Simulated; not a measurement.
# What PBE and CCSD(T) cost for CH2BClF

CH2BClF has 6 atoms, and is taken here with a charge of −1 and with spin multiplicity 1. A run at the CCSD(T)/def2-TZVPPD level (199 basis functions) needed 34 s, on 2 threads of an Intel Xeon 6975P-C (Granite Rapids). Every run below took under a minute.

Neighbour distances: B–Cl 1.87 Å, B–F 1.37 Å, B–C 1.44 Å, C–H 1.09 Å. Single points, run with an electronic-structure code. Settings: def2-TZVPPD (199 functions). Each run used 2 threads of an Intel Xeon 6975P-C (Granite Rapids).

| Method | Energy (hartree) | Correlation energy (hartree) | HOMO–LUMO gap (eV) | Wall time | Notes |
| --- | --- | --- | --- | --- | --- |
| PBE-D4 | −624.04025 | – | – | 2.2 s |  |
| r²SCAN-D4 | −624.30195 | – | – | 3.7 s |  |
| B3LYP-D4 | −624.44528 | – | – | 3.2 s |  |
| PBE0-D4 | −624.08493 | – | 3.94 | 2.5 s |  |
| ωB97M-V | −624.33795 | – | – | 8.0 s |  |
| CCSD(T) | −623.62347 | −0.78446 | – | 34 s | 8 frozen orbitals |

On like hardware and at like settings, r²SCAN-D4 took about 1.7 times as long as PBE-D4, ωB97M-V about 3.6 times and CCSD(T) about 15 times.

The CCSD(T) run was launched with `dft run in.yaml --threads 2 --pin off --events-out ev --progress --plain --max-ram 4352MiB`.

Times are wall-clock times, each measured once on a host shared with other jobs, which makes it rough. The program was a development build of December 2026, and later builds may differ in speed. Unless noted, its times include a search for a lower state from other starts. Results belong to these settings; their convergence is not shown here.
